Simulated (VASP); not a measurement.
# ErCuTe2: results and run times by method

The system is a crystal of composition ErCuTe2. A run at the r²SCAN+U level (4 atoms, 5×5×3 k mesh) finished in 41 min in VASP, with 1 MPI rank on an AMD EPYC (Zen 5).

Cell: 4 atoms, space group P-3m1, edges of 4.223, 4.223 and 6.665 Å, angles of 90°, 90° and 120°, 25.73 Å³ per atom. Single points with forces, stress and populations, computed with VASP 6.6.1. Settings: a 5×5×3 k mesh. Hardware for each run: 1 MPI rank on an AMD EPYC (Zen 5).

| Method | Basis | Gap (eV) | Pressure (GPa) | Largest force (eV/Å) | Net moment (μB) | Wall time | Notes |
| --- | --- | --- | --- | --- | --- | --- | --- |
| LDA+U+SOC | PAW (Cu, Er, Te), 600 eV | – | −4.0 | 0.255 | – | 52 min | U = 1 eV on Er; noncollinear spin |
| r²SCAN+U | PAW (Cu, Er, Te), 800 eV | 0.51 | 0.2 | 0.078 | 3.00 | 41 min | U = 2 eV on Er; spin-polarised |

No cost ratio is given, since the runs differ in settings. The time of r²SCAN+U includes a first step with PBE, which took 16 min.

Each step of the r²SCAN+U run was launched with `mpirun -np 1 vasp_std > vasp.out`.

Each time is the wall time of a single run on a shared host, where other jobs can slow it. Gaps are read on the k mesh, which can miss the band edges. Some runs may not have reached the lowest state. The results hold for the settings shown, and need not be converged.
